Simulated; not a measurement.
# How long does CCSD(T) take for C2H7BSSi?

C2H7BSSi (SMILES [SiH3]B1CSC1) has 12 atoms, and is taken here as neutral and with spin multiplicity 1. A run at the CCSD(T)/def2-TZVPP level (275 basis functions) needed 3.1 min, on 4 threads of an Arm Neoverse V1. Every run below took under five minutes.

Neighbour distances include: C–S 1.83 Å, B–Si 2.02 Å, B–C 1.57 to 1.58 Å, Si–H 1.49 Å. Single points, computed with an electronic-structure code. Hardware for each run: 4 threads of an Arm Neoverse V1.

| Method | Basis | Energy (hartree) | Correlation energy (hartree) | HOMO–LUMO gap (eV) | Dipole (D) | Wall time | Notes |
| --- | --- | --- | --- | --- | --- | --- | --- |
| PBE-D4 | def2-TZVPP (275 functions) | −792.50662 | – | 2.26 | 0.88 | 3.2 s | also forces |
| r²SCAN-D4 | def2-TZVPP (275 functions) | −792.85345 | – | 2.76 | 1.02 | 6.5 s | also forces |
| PBE0-D4 | def2-TZVPP (275 functions) | −792.58853 | – | 4.43 | – | 3.8 s |  |
| ωB97M-V | def2-TZVPP (275 functions) | −792.86889 | – | 8.65 | 0.97 | 16 s | also forces |
| ωB97X-V | def2-TZVPP (275 functions) | −792.84328 | – | 9.01 | – | 10 s |  |
| B2PLYP | def2-TZVPP (275 functions) | −792.61866 | – | – | – | 7.0 s | 13 frozen orbitals |
| MP2 | def2-QZVPP (521 functions) | −791.78200 | −0.78113 | – | – | 29 s | 13 frozen orbitals |
| CCSD(T) | def2-TZVPP (275 functions) | −791.80409 | −0.82795 | – | – | 3.1 min | 13 frozen orbitals |

With matching settings and hardware, r²SCAN-D4/def2-TZVPP took about 2.1 times as long as PBE-D4/def2-TZVPP, and ωB97M-V/def2-TZVPP about 4.9 times. No ratio to PBE-D4/def2-TZVPP is drawn for the other higher levels, since the runs differ in settings.

The CCSD(T)/def2-TZVPP run was launched with `dft run in.yaml --threads 4 --pin off --events-out ev --progress --plain --max-ram 10444MiB`.

Times are wall-clock times, each measured once on a host shared with other jobs, which makes it rough. The program was a development build of December 2026, and later builds may differ in speed. Unless noted, its times include a search for a lower state from other starts. The results hold for the settings shown, and need not be converged.
